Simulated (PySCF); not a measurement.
# C4H3NO3: results and run times by method

C4H3NO3 (SMILES O=COc1cnoc1) has 11 atoms, and is taken here as neutral and with spin multiplicity 1. A TDDFT calculation at the PBE0/def2-SVPD level (193 basis functions) took 24 s in PySCF, on 1 thread of an Arm Neoverse V2. Every run below took under a minute.

Neighbour distances include: N–O 1.35 Å, C–O 1.19 to 1.37 Å, C–N 1.30 Å, C–C 1.37 to 1.42 Å. TDDFT calculation with polarisability and fields on a grid, computed with PySCF 2.14.0 (with in-house routines). Settings: def2-SVPD (193 functions); density fitting. PBE0 (6 singlets and 2 triplets) took 24 s on 1 thread of an Arm Neoverse V2. Result: lowest singlet excitation 5.84 eV, HOMO–LUMO gap 6.80 eV.

Another geometry was used too. Neighbour distances include: N–O 1.41 Å, C–O 1.22 to 1.39 Å, C–N 1.32 Å, C–C 1.36 to 1.48 Å. TDDFT calculation with polarisability and fields on a grid, computed with PySCF 2.14.0 (with in-house routines). Settings: def2-SVPD (193 functions); density fitting. CAM-B3LYP (5 singlets and 2 triplets) took 46 s on 1 thread of an Arm Neoverse V1. Result: lowest singlet excitation 4.77 eV, HOMO–LUMO gap 7.69 eV.

Each time is the wall time of a single run on a shared host, where other jobs can slow it. The results hold for the settings shown, and need not be converged.
